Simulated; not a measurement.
# CH7BOSi at 11 levels of theory: results, times and hardware

CH7BOSi (SMILES B[SiH2]OC) has 11 atoms, and is taken here as neutral and with spin multiplicity 1. A run at the CCSD(T)/def2-TZVPP level (233 basis functions) finished in 5.8 min, on 2 threads of an Arm Neoverse V2. Every run below took under ten minutes.

Neighbour distances include: Si–O 1.65 Å, B–Si 2.00 Å, C–O 1.41 Å, Si–H 1.50 Å. Single points, run with an electronic-structure code. Hardware for each run: 2 threads of an Arm Neoverse V2.

| Method | Basis | Energy (hartree) | Correlation energy (hartree) | HOMO–LUMO gap (eV) | Dipole (D) | Wall time | Notes |
| --- | --- | --- | --- | --- | --- | --- | --- |
| LDA | def2-TZVPP (233 functions) | −429.51790 | – | 2.97 | – | 1.4 s |  |
| revPBE-D4 | def2-TZVPP (233 functions) | −431.83979 | – | 3.21 | – | 2.2 s |  |
| B97M-V | def2-TZVPP (233 functions) | −431.84386 | – | 3.79 | – | 11 s |  |
| r²SCAN-D4 | def2-TZVPP (233 functions) | −431.81877 | – | 3.81 | 0.71 | 5.5 s | also forces |
| HSE06-D4 | def2-TZVPP (233 functions) | −431.62360 | – | 4.87 | – | 3.2 s |  |
| LC-ωPBE | def2-TZVPP (233 functions) | −431.74943 | – | 10.78 | – | 2.9 s |  |
| PBE0-D4 | def2-TZVPP (233 functions) | −431.63900 | – | 5.66 | – | 2.9 s |  |
| PBE-QIDH | def2-TZVPP (233 functions) | −431.53028 | – | – | – | 5.5 s | 8 frozen orbitals |
| MP2 | def2-QZVPP (451 functions) | −431.18203 | −0.68038 | – | – | 22 s | 8 frozen orbitals |
| RPA@PBE | def2-TZVPP (233 functions) | −431.54774 | −1.11218 | – | – | 6.5 s | 8 frozen orbitals |
| CCSD(T) | def2-TZVPP (233 functions) | −431.19365 | −0.70827 | – | – | 5.8 min | 8 frozen orbitals |

With matching settings and hardware, PBE-QIDH/def2-TZVPP took about 4.1 times as long as LDA/def2-TZVPP, RPA@PBE/def2-TZVPP about 4.8 times and CCSD(T)/def2-TZVPP about 260 times. No ratio to LDA/def2-TZVPP is drawn for r²SCAN-D4/def2-TZVPP or MP2/def2-QZVPP, since the runs differ in settings.

The CCSD(T)/def2-TZVPP run was launched with `dft run in.yaml --threads 2 --pin off --events-out ev --progress --plain --max-ram 4352MiB`.

Times are wall-clock times, each measured once on a host shared with other jobs, which makes it rough. The program was a development build of December 2026, and later builds may differ in speed. Unless noted, its times include a search for a lower state from other starts. The results hold for the settings shown, and need not be converged.
